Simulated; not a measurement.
# How long does CCSD(T) take for CH7GaSSi?

CH7GaSSi (SMILES [SiH3][CH2][GaH][SH]) has 11 atoms, and is taken here as neutral and with spin multiplicity 1. A run at the CCSD(T)/def2-TZVPP level (261 basis functions) finished in 2.6 min, on 4 threads of an Arm Neoverse V2. Every run below took under five minutes.

Neighbour distances include: Ga–S 2.20 Å, Ga–C 1.96 Å, Si–C 1.87 Å, Ga–H 1.56 Å. Single points, computed with an electronic-structure code. Each one ran with 4 threads of an Arm Neoverse V2.

| Method | Basis | Energy (hartree) | Correlation energy (hartree) | HOMO–LUMO gap (eV) | Dipole (D) | Wall time | Notes |
| --- | --- | --- | --- | --- | --- | --- | --- |
| PBE-D4 | def2-TZVPP (261 functions) | −2654.25565 | – | 4.41 | 1.73 | 2.6 s | also forces |
| r²SCAN-D4 | def2-TZVPP (261 functions) | −2654.84073 | – | 4.92 | 1.82 | 5.5 s | also forces |
| PBE0-D4 | def2-TZVPP (261 functions) | −2654.36917 | – | 6.35 | – | 3.6 s |  |
| ωB97M-V | def2-TZVPP (261 functions) | −2654.74394 | – | 10.22 | 1.82 | 13 s | also forces |
| ωB97X-V | def2-TZVPP (261 functions) | −2654.63622 | – | 10.58 | – | 9.0 s |  |
| B2PLYP | def2-TZVPP (261 functions) | −2654.27187 | – | – | – | 6.0 s | 20 frozen orbitals |
| MP2 | def2-QZVPP (496 functions) | −2652.79631 | −0.99930 | – | – | 23 s | 20 frozen orbitals |
| CCSD(T) | def2-TZVPP (261 functions) | −2652.53174 | −0.79709 | – | – | 2.6 min | 20 frozen orbitals |

On like hardware and at like settings, r²SCAN-D4/def2-TZVPP took about 2.2 times as long as PBE-D4/def2-TZVPP, and ωB97M-V/def2-TZVPP about 4.9 times. No ratio to PBE-D4/def2-TZVPP is drawn for the other higher levels, since the runs differ in settings.

The CCSD(T)/def2-TZVPP run was launched with `dft run in.yaml --threads 4 --pin off --events-out ev --progress --plain --max-ram 10444MiB`.

Each time is the wall time of a single run on a shared host, where other jobs can slow it. The times of the program are those of a development build of December 2026. Unless noted, its times include a search for a lower state from other starts. The results hold for the settings shown, and need not be converged.
